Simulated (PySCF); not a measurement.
How long does PBE0 take for C7H8?

C7H8 (SMILES C#CC1=CC1CC) has 15 atoms, and is taken here as neutral and with spin multiplicity 1. An NMR calculation at the PBE0/pcSseg-1 level (159 basis functions) needed 15 s in PySCF, on 1 thread of an Arm Neoverse V2. Every run below took under a minute.

Neighbour distances: C–C 1.20 to 1.53 Å, C–H 1.05 to 1.09 Å. NMR calculations, run with PySCF 2.14.0 (with in-house routines). Settings: pcSseg-1 (159 functions); density fitting. Hardware for each run: 1 thread of an Arm Neoverse V2.

Method     Mean C shielding (ppm)  Mean H shielding (ppm)  HOMO–LUMO gap (eV)  Wall time  Notes
CAM-B3LYP  110.1                   29.35                   8.09                20 s
PBE0       112.5                   29.11                   5.73                15 s       continuum solvent, water

No cost ratio is given, since the runs differ in settings.

Times are wall-clock times, each measured once on a host shared with other jobs, which makes it rough. The results hold for the settings shown, and need not be converged.
